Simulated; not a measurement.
# How long does PBE0 take for W7Si2?

W7Si2 has 9 atoms, and is taken here as neutral and with spin multiplicity 5, which need not be its ground state. A run at the PBE0-D4/def2-TZVP level (354 basis functions) needed 1.9 min, on 4 threads of an Arm Neoverse V2, building on an earlier run. Every run below took under five minutes.

Neighbour distances: W–W 2.49 to 3.70 Å, W–Si 2.45 to 2.69 Å. Single points, run with an electronic-structure code. Settings: def2-TZVP (354 functions); unrestricted; no search from other starts; core potential; started from an earlier run. Each one ran with 4 threads of an Arm Neoverse V2.

| Method | Energy (hartree) | Wall time |
| --- | --- | --- |
| PBE-D4 | −1048.83094 | 31 s |
| B97M-V | −1048.49714 | 2.6 min |
| r²SCAN-D4 | −1048.91772 | 4.2 min |
| PBE0-D4 | −1048.38774 | 1.9 min |

No ratio to PBE-D4 is drawn for B97M-V, r²SCAN-D4 or PBE0-D4, because of a start from an earlier run.

The PBE0-D4 run was launched with `dft run in.yaml --threads 4 --pin off --events-out ev --progress --plain --max-ram 6963MiB`.

Times are wall-clock times, each measured once on a host shared with other jobs, which makes it rough. The program was a development build of December 2026, and later builds may differ in speed. The results hold for the settings shown, and need not be converged.
